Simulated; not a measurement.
# Timings for CaAu2: PBE and r²SCAN

The system is a crystal of composition CaAu2. A relaxation of cell and atoms at the r²SCAN level (6 atoms, 4×4×4 k mesh) finished in 52 s, on 1 thread of a virtual AMD Turin (Zen 5). Every run below took under a minute.

Starting cell: 6 atoms, space group P4/nmm, edges of 4.359, 4.359 and 6.651 Å, angles of 90°, 21.06 Å³ per atom. Relaxations of cell and atoms, computed with an electronic-structure code. Settings: a 4×4×4 k mesh; no spin polarisation.

| Method | Basis | Relaxed volume (Å³/atom) | Gap (eV) | Wall time | Hardware |
| --- | --- | --- | --- | --- | --- |
| PBE | PAW, 420 eV | 23.62 | none | 41 s | 1 thread, Arm Neoverse V1 |
| r²SCAN | PAW, 500 eV | 23.06 | none | 52 s | 1 thread, virtual AMD Turin (Zen 5) |

No ratio is drawn from the two times, since the runs differ in hardware and settings.

The r²SCAN run was launched with `dft run input.yaml --threads 1 --pin off --max-ram 3072MiB --backend cpu --events-out ev --progress --plain --runs-dir out`.

Times are wall-clock times, each measured once on a shared host, where other jobs can slow it. The program was a development build of December 2026, and later builds may differ in speed. The results hold for the settings shown, and need not be converged.
